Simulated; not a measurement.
# CH2ClSi at 6 levels of theory: results, times and hardware

CH2ClSi has 5 atoms, and is taken here with a charge of −1 and with spin multiplicity 1. A run at the CCSD(T)/def2-TZVPPD level (170 basis functions) finished in 9.5 s, on 2 threads of an Intel Xeon 6975P-C (Granite Rapids). Every run below took under ten seconds.

Neighbour distances: C–Cl 1.80 Å, Si–C 1.74 Å, Si–H 1.49 to 1.51 Å. Single points, run with an electronic-structure code. Settings: def2-TZVPPD (170 functions). Each run used 2 threads of an Intel Xeon 6975P-C (Granite Rapids).

| Method | Energy (hartree) | Correlation energy (hartree) | HOMO–LUMO gap (eV) | Wall time | Notes |
| --- | --- | --- | --- | --- | --- |
| PBE-D4 | −788.58208 | – | – | 0.75 s |  |
| r²SCAN-D4 | −788.88020 | – | – | 1.4 s |  |
| B3LYP-D4 | −789.00754 | – | – | 1.2 s |  |
| PBE0-D4 | −788.63832 | – | 4.20 | 1.1 s |  |
| ωB97M-V | −788.89410 | – | – | 3.2 s |  |
| CCSD(T) | −787.93848 | −0.55714 | – | 9.5 s | 11 frozen orbitals |

On like hardware and at like settings, ωB97M-V took about 2.2 times as long as r²SCAN-D4, and CCSD(T) about 6.6 times.

The CCSD(T) run was launched with `dft run in.yaml --threads 2 --pin off --events-out ev --progress --plain --max-ram 4352MiB`.

Times are wall-clock times, each measured once on a shared host, where other jobs can slow it. The program was a development build of December 2026, and later builds may differ in speed. Unless noted, its times include a search for a lower state from other starts. The results hold for the settings shown, and need not be converged.
